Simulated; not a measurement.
# RuSi6: results and run times by method

RuSi6 has 7 atoms, and is taken here as neutral and with spin multiplicity 1. A run at the PBE0-D4/def2-TZVPD level (298 basis functions) took 15 s, on 4 threads of an Arm Neoverse V1. Every run below took under a minute.

Neighbour distances: Ru–Si 2.26 to 2.94 Å, Si–Si 2.40 to 2.65 Å. Single points, computed with an electronic-structure code. Settings: def2-TZVPD (298 functions); no search from other starts; core potential. Each run used 4 threads of an Arm Neoverse V1.
- PBE-D4 (started from an earlier run): 7.5 s; energy −1831.13576 hartree, HOMO–LUMO gap 0.21 eV
- r²SCAN-D4 (started from an earlier run): 17 s; energy −1831.81369 hartree, HOMO–LUMO gap 0.33 eV
- PBE0-D4: 15 s; energy −1831.19536 hartree, HOMO–LUMO gap 1.79 eV

No ratio to PBE-D4 is drawn for r²SCAN-D4 or PBE0-D4, because of different settings or a start from an earlier run.

The PBE0-D4 run was launched with `dft run in.yaml --threads 4 --pin off --events-out ev --progress --plain --max-ram 4787MiB`.

Each time is the wall time of a single run on a host shared with other jobs, which makes it rough. The times of the program are those of a development build of December 2026. Results belong to these settings; their convergence is not shown here.
